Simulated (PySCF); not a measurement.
# C8H13FO at 2 levels of theory: results, times and hardware

C8H13FO (SMILES COC1C=CCCCC1F) has 23 atoms, and is taken here as neutral and with spin multiplicity 1. A run at the B3LYP/6-31G* level (166 basis functions) took 26 s in PySCF, on 1 thread of an Intel Xeon Platinum 8259CL (Cascade Lake).

Neighbour distances: C–F 1.38 Å, C–O 1.41 to 1.42 Å, C–C 1.32 to 1.54 Å, C–H 1.08 to 1.10 Å. NMR calculation, run with PySCF 2.14.0 (with in-house routines). Settings: 6-31G* (166 functions); density fitting. WP04 took 51 s on 1 thread of an Intel Xeon Platinum 8259CL (Cascade Lake). Result: mean C shielding 116.0 ppm, mean H shielding 29.36 ppm, HOMO–LUMO gap 6.31 eV.

The geometry is the same as above. Single point, run with PySCF 2.14.0 (with in-house routines). Settings: 6-31G* (166 functions); density fitting. B3LYP took 26 s on 1 thread of an Intel Xeon Platinum 8259CL (Cascade Lake). Result: energy −487.69248 hartree, HOMO–LUMO gap 6.90 eV, dipole 1.52 D.

Times are wall-clock times, each measured once on a host shared with other jobs, which makes it rough. The results hold for the settings shown, and need not be converged.
